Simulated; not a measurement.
# Timings for Na7Li: PBE, r²SCAN and more

The system is a crystal of composition Na7Li. A run at the r²SCAN level (8 atoms, 6×6×6 k mesh) needed 2.4 min, on 1 thread of an AMD EPYC 9R45 (Zen 5). Every run below took under five minutes.

Cell: 8 atoms, space group Fm-3m, edges of 7.324 Å, angles of 60°, 34.73 Å³ per atom. Single points with forces and stress, computed with an electronic-structure code. Settings: no spin polarisation. Each run used 1 thread of an AMD EPYC 9R45 (Zen 5).
- LDA (plane waves to 420 eV with PAW; 6×6×6 mesh; also bands on a path, DOS, Bader charges, populations and fields on a grid): 29 s; no gap, pressure −0.8 GPa
- PBE (plane waves to 420 eV with PAW; 4×4×4 mesh): 1.7 s; no gap, pressure 0.1 GPa
- r²SCAN (plane waves to 500 eV with PAW; 6×6×6 mesh; also bands on a path, DOS, Bader charges, populations and fields on a grid): 2.4 min; no gap, pressure 0.2 GPa

No ratio to PBE is drawn for r²SCAN, since the runs differ in settings.

The r²SCAN run was launched with `dft run input.yaml --threads 1 --pin off --max-ram 2560MiB --backend cpu --events-out ev --progress --plain --runs-dir out`.

Times are wall-clock times, each measured once on a host shared with other jobs, which makes it rough. The times of the program are those of a development build of December 2026. The results hold for the settings shown, and need not be converged.
